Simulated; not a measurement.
# The cost of calculations on C8H18MgO2

C8H18MgO2 (SMILES CC(C)(C)[O][Mg][O]C(C)(C)C) has 29 atoms, and is taken here as neutral and with spin multiplicity 1. A run at the CCSD(T)/def2-TZVPP level (594 basis functions) finished in 76 s, on one NVIDIA H100 GPU and 11 threads of an AMD EPYC 7R13 (Zen 3). Every run below took under five minutes.

Neighbour distances: Mg–O 1.76 Å, C–O 1.39 Å, C–C 1.53 Å, C–H 1.09 Å. Single points, computed with an electronic-structure code. Hardware for each run: one NVIDIA H100 GPU and 11 threads of an AMD EPYC 7R13 (Zen 3).

| Method | Basis | Energy (hartree) | Correlation energy (hartree) | HOMO–LUMO gap (eV) | Wall time | Notes |
| --- | --- | --- | --- | --- | --- | --- |
| LDA | def2-TZVPP (594 functions) | −661.48205 | – | 3.87 | 2.1 s |  |
| revPBE-D4 | def2-TZVPP (594 functions) | −666.36217 | – | 3.96 | 1.9 s |  |
| B97M-V | def2-TZVPP (594 functions) | −666.41898 | – | 4.26 | 2.7 s |  |
| r²SCAN-D4 | def2-TZVPP (594 functions) | −666.20571 | – | 4.62 | 2.6 s | also forces |
| CAM-B3LYP-D4 | def2-TZVPP (594 functions) | −666.28796 | – | 8.28 | 2.2 s |  |
| HSE06-D4 | def2-TZVPP (594 functions) | −665.81939 | – | 5.33 | 2.2 s |  |
| PBE0-D4 | def2-TZVPP (594 functions) | −665.85362 | – | 6.09 | 1.9 s |  |
| PBE-QIDH | def2-TZVPP (594 functions) | −665.74737 | – | – | 3.1 s | 11 frozen orbitals |
| MP2 | def2-QZVPP (1173 functions) | −665.31941 | −2.25253 | – | 6.5 s | 11 frozen orbitals |
| RPA@PBE | def2-TZVPP (594 functions) | −666.30484 | −3.37875 | – | 3.9 s | 11 frozen orbitals |
| CCSD(T) | def2-TZVPP (594 functions) | −665.28812 | −2.25348 | – | 76 s | 11 frozen orbitals |

No ratio to LDA/def2-TZVPP is drawn for the higher levels, because of different settings or a GPU on a shared host.

The CCSD(T)/def2-TZVPP run was launched with `dft run in.yaml --threads 11 --pin off --events-out ev --progress --plain --max-ram 120832MiB --backend cuda --devices 0, --max-vram 75GiB`.

Each time is the wall time of a single run on a shared host, where other jobs can slow it. The program was a development build of December 2026, and later builds may differ in speed. Unless noted, its times include a search for a lower state from other starts. Results belong to these settings; their convergence is not shown here.
